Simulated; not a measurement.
C4H2ClNO2 at 4 levels of theory: results, times and hardware

C4H2ClNO2 (SMILES O=Cc1cnc(Cl)o1) has 10 atoms, and is taken here as neutral and with spin multiplicity 1. A run at the CCSD(T)/def2-SVP level (126 basis functions) took 36 s, on 2 threads of an Arm Neoverse V2.

Neighbour distances include: C–Cl 1.69 Å, C–O 1.21 to 1.37 Å, C–N 1.29 to 1.37 Å, C–C 1.37 to 1.46 Å. Single points, computed with an electronic-structure code. Each run used 2 threads of an Arm Neoverse V2.

Method   Basis                       Energy (hartree)  Correlation energy (hartree)  HOMO–LUMO gap (eV)  Dipole (D)  Wall time  Notes
PBE0     def2-SVPD (189 functions)   −818.06569        –                             5.43                1.87        9.0 s      also forces
MP2      def2-TZVPP (287 functions)  −817.87580        −1.45365                      –                   –           14 s       12 frozen orbitals
CCSD(T)  def2-SVP (126 functions)    −817.07952        −1.23459                      –                   –           36 s       12 frozen orbitals

No ratio to PBE0/def2-SVPD is drawn for MP2/def2-TZVPP or CCSD(T)/def2-SVP, since the runs differ in settings.

Another geometry was used too. Neighbour distances include: C–Cl 1.67 Å, C–O 1.20 to 1.37 Å, C–N 1.30 to 1.35 Å, C–C 1.38 to 1.45 Å. Single point, run with an electronic-structure code. Settings: def2-SVP (126 functions); no search from other starts. r²SCAN-D4 took 3.0 s on 2 threads of an Arm Neoverse V2. Result: energy −818.36522 hartree.

The CCSD(T)/def2-SVP run was launched with:
    dft run input.yaml --threads 2 --pin off --max-ram 4350MiB --events-out events.jsonl --progress --plain --runs-dir runs

Times are wall-clock times, each measured once on a host shared with other jobs, which makes it rough. The times of the program are those of a development build of December 2026. Unless noted, its times include a search for a lower state from other starts. The results hold for the settings shown, and need not be converged.
